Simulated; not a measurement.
The cost of calculations on Si2NH2F2

Si2NH2F2 (SMILES F[SiH](F)N=[SiH]) has 7 atoms, and is taken here as neutral and with spin multiplicity 2. A run at the MP2/def2-TZVPP level (205 basis functions) needed 13 s, on 2 threads of an Intel Xeon 6975P-C (Granite Rapids).

Neighbour distances: Si–F 1.61 Å, Si–N 1.60 to 1.69 Å, Si–H 1.48 to 1.53 Å. Single points, computed with an electronic-structure code. Settings: unrestricted. Hardware for each run: 2 threads of an Intel Xeon 6975P-C (Granite Rapids).

Method   Basis                       Energy (hartree)  Correlation energy (hartree)  Dipole (D)  Wall time  Notes
PBE0     def2-TZVPD (221 functions)  −834.36931        –                             4.30        6.9 s      also forces
MP2      def2-TZVPP (205 functions)  −833.52316        −0.90768                      –           13 s       13 frozen orbitals
CCSD(T)  def2-SVP (88 functions)     −832.81057        −0.74353                      –           9.9 s      13 frozen orbitals

No ratio to PBE0/def2-TZVPD is drawn for MP2/def2-TZVPP or CCSD(T)/def2-SVP, since the runs differ in settings.

Another geometry was used too. Neighbour distances: Si–F 1.61 Å, Si–N 1.62 to 1.69 Å, Si–H 1.44 to 1.47 Å. Single point, computed with an electronic-structure code. Settings: def2-SVP (88 functions); unrestricted; no search from other starts. r²SCAN-D4 took 1.4 s on 2 threads of an Intel Xeon 6975P-C (Granite Rapids). Result: energy −834.16768 hartree.

The MP2/def2-TZVPP run was launched with:
    dft run input.yaml --threads 2 --pin off --max-ram 4350MiB --events-out events.jsonl --progress --plain --runs-dir runs

Times are wall-clock times, each measured once on a host shared with other jobs, which makes it rough. The times of the program are those of a development build of December 2026. Unless noted, its times include a search for a lower state from other starts. Results belong to these settings; their convergence is not shown here.
